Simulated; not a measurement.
C3H2F4O2: results and run times by method

C3H2F4O2 (SMILES FC1(F)OCOC1(F)F) has 11 atoms, and is taken here as neutral and with spin multiplicity 1. A run at the CCSD(T)/def2-SVP level (136 basis functions) took 12 s, on 4 threads of an Intel Xeon 6975P-C (Granite Rapids).

Neighbour distances: C–F 1.33 to 1.35 Å, C–O 1.37 to 1.42 Å, C–C 1.57 Å, C–H 1.10 to 1.11 Å. Single points, computed with an electronic-structure code. Hardware for each run: 4 threads of an Intel Xeon 6975P-C (Granite Rapids).

Method   Basis                       Energy (hartree)  Correlation energy (hartree)  Wall time  Notes
MP2      def2-TZVPP (307 functions)  −664.45381        −1.91786                      6.0 s      9 frozen orbitals
CCSD(T)  def2-SVP (136 functions)    −663.26262        −1.54113                      12 s       9 frozen orbitals

No cost ratio is given, since the runs differ in settings.

Another geometry was used too. Neighbour distances: C–F 1.34 to 1.35 Å, C–O 1.35 to 1.41 Å, C–C 1.57 Å, C–H 1.10 Å. Single point, computed with an electronic-structure code. Settings: def2-SVP (136 functions); no search from other starts. r²SCAN-D4 took 0.99 s on 4 threads of an Intel Xeon 6975P-C (Granite Rapids). Result: energy −664.53211 hartree.

The CCSD(T)/def2-SVP run was launched with:
    dft run input.yaml --threads 4 --pin off --max-ram 7830MiB --events-out events.jsonl --progress --plain --runs-dir runs

Times are wall-clock times, each measured once on a host shared with other jobs, which makes it rough. The times of the program are those of a development build of December 2026. Unless noted, its times include a search for a lower state from other starts. The results hold for the settings shown, and need not be converged.
